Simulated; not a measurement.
N2H5O: results and run times by method

N2H5O (SMILES NO.[NH2-]) has 8 atoms, and is taken here with a charge of −1 and with spin multiplicity 1. A run at the CCSD(T)/def2-TZVP level (123 basis functions) took 30 s, on 1 thread of an Intel Xeon at 2.5 GHz (Skylake/Cascade Lake).

Neighbour distances: N–O 1.43 Å, O–H 0.97 Å, N–H 1.02 to 1.03 Å. No bond of normal length joins NH3O and NH2, which come within 2.19 Å. Single points, run with an electronic-structure code. Each run used 1 thread of an Intel Xeon at 2.5 GHz (Skylake/Cascade Lake).

Method    Basis                      Energy (hartree)  Correlation energy (hartree)  Wall time  Notes
PBE       pcseg-1 (67 functions)     −187.34038        –                             6.9 s
revPBE    pcseg-1 (67 functions)     −187.50029        –                             2.8 s
B97M-V    pcseg-1 (67 functions)     −187.49155        –                             8.1 s
HF        pcseg-1 (67 functions)     −186.44117        –                             0.96 s
B3LYP-D4  pcseg-1 (67 functions)     −187.56180        –                             3.0 s
ωB97M-V   pcseg-1 (67 functions)     −187.46612        –                             6.9 s
ωB97X-V   pcseg-1 (67 functions)     −187.48029        –                             7.8 s
B2PLYP    pcseg-1 (67 functions)     −187.35931        –                             3.9 s      3 frozen orbitals
MP2       pcseg-1 (67 functions)     −187.00002        −0.55885                      1.1 s      3 frozen orbitals
RPA@PBE   pcseg-1 (67 functions)     −187.28244        −0.88481                      8.1 s      3 frozen orbitals
CCSD(T)   pcseg-1 (67 functions)     −187.04077        −0.59960                      5.7 s      3 frozen orbitals
CCSD(T)   def2-TZVP (123 functions)  −187.32658        −0.74121                      30 s       3 frozen orbitals

With matching settings and hardware, B2PLYP/pcseg-1 took about 0.57 times as long as ωB97M-V/pcseg-1, and MP2/pcseg-1 about 0.16 times. A ratio under one can come from fewer iterations or a quieter host. No ratio to ωB97M-V/pcseg-1 is drawn for RPA@PBE/pcseg-1, CCSD(T)/pcseg-1 or CCSD(T)/def2-TZVP, because of different settings or searches for a lower state. MP2/pcseg-1 gives 93 % of the correlation energy of CCSD(T)/pcseg-1.

The CCSD(T)/def2-TZVP run was launched with:
    dft run molecule.yaml --threads 1 --pin off --max-ram 2610MiB --events-out events.jsonl --progress --plain --runs-dir runs

Each time is the wall time of a single run on a host shared with other jobs, which makes it rough. The times of the program are those of a development build of December 2026. Unless noted, its times include a search for a lower state from other starts. Results belong to these settings; their convergence is not shown here.
